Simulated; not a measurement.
# The cost of calculations on Ti30ZnO64

The system is a supercell of composition Ti30ZnO64 with a charge of −4 per cell. A run at the HSE06 level (95 atoms, 1×1×1 k mesh) finished in 4.6 min, on 8 threads of an AMD EPYC 7R43 (Zen 3). Every run below took under five minutes.

Cell: 95 atoms, edges of 11.017, 11.017 and 13.134 Å, angles of 53.4°, 53.4° and 73.2°, 10.76 Å³ per atom. Single points with forces, computed with an electronic-structure code. Settings: no spin polarisation. Hardware for each run: 8 threads of an AMD EPYC 7R43 (Zen 3).

| Method | Basis | k mesh | Gap (eV) | Largest force (eV/Å) | Wall time |
| --- | --- | --- | --- | --- | --- |
| PBE | PAW (an earlier set), 420 eV | 1×1×1 shifted | 0.28 | 0.129 | 20 s |
| r²SCAN | PAW (an earlier set), 500 eV | 1×1×1 | 0.32 | 0.268 | 19 s |
| HSE06 | PAW (an earlier set), 420 eV | 1×1×1 | 0.52 | 0.887 | 4.6 min |

No ratio to PBE is drawn for r²SCAN or HSE06, since the runs differ in settings. At one k point in this cell, the results of HSE06 may be off.

The HSE06 run was launched with `dft run input.yaml --threads 8 --pin off --max-ram 19783MiB --backend cpu --events-out ev --progress --plain --runs-dir out`.

Each time is the wall time of a single run on a shared host, where other jobs can slow it. The times of the program are those of a development build of December 2026. Gaps lie between the cell's highest filled and lowest empty level on the k mesh. The 1×1×1 mesh is coarse, and a denser one would cost more. The results hold for the settings shown, and need not be converged.
